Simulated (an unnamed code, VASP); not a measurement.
# How long does HSE06 take for Ga4Sb3N?

The system is a crystal of composition Ga4Sb3N. A run at the HSE06 level (8 atoms, 4×4×4 k mesh) finished in 2.8 min in the unnamed code, on 4 threads of an Arm Neoverse V2.

Cell: 8 atoms, space group P-43m, edges of 5.728 Å, angles of 90°, 23.50 Å³ per atom. Single points with forces, stress and bands on a path, computed with the unnamed code. Settings: a 4×4×4 k mesh; no spin polarisation. Each one ran with 4 threads of an Arm Neoverse V2.

| Method | Basis | Gap (eV) | Pressure (GPa) | Largest force (eV/Å) | Wall time | Notes |
| --- | --- | --- | --- | --- | --- | --- |
| PBE | PAW, 420 eV | none | 2.4 | 0.111 | 12 s | also fields on a grid |
| r²SCAN | PAW, 500 eV | none | 0.0 | 0.006 | 7.8 s |  |
| HSE06 | PAW, 420 eV | none | −0.1 | 0.062 | 2.8 min | also fields on a grid |

No ratio to PBE is drawn for r²SCAN or HSE06, since the runs differ in settings.

Starting cell: 8 atoms, space group P-43m, edges of 5.805 Å, angles of 90°, 24.46 Å³ per atom. Relaxation of cell and atoms, computed with VASP 6.6.1. Settings: plane waves to 600 eV with PAW (Ga_d, N, Sb); a 4×4×4 k mesh; no spin polarisation. r²SCAN result: relaxed volume 23.54 Å³/atom, no gap.

The HSE06 run was launched with `dft run input.yaml --threads 4 --pin off --max-ram 6451MiB --backend cpu --events-out ev --progress --plain --runs-dir out`.

Each time is the wall time of a single run on a shared host, where other jobs can slow it. The times of the unnamed code are those of a development build of December 2026. The results hold for the settings shown, and need not be converged.
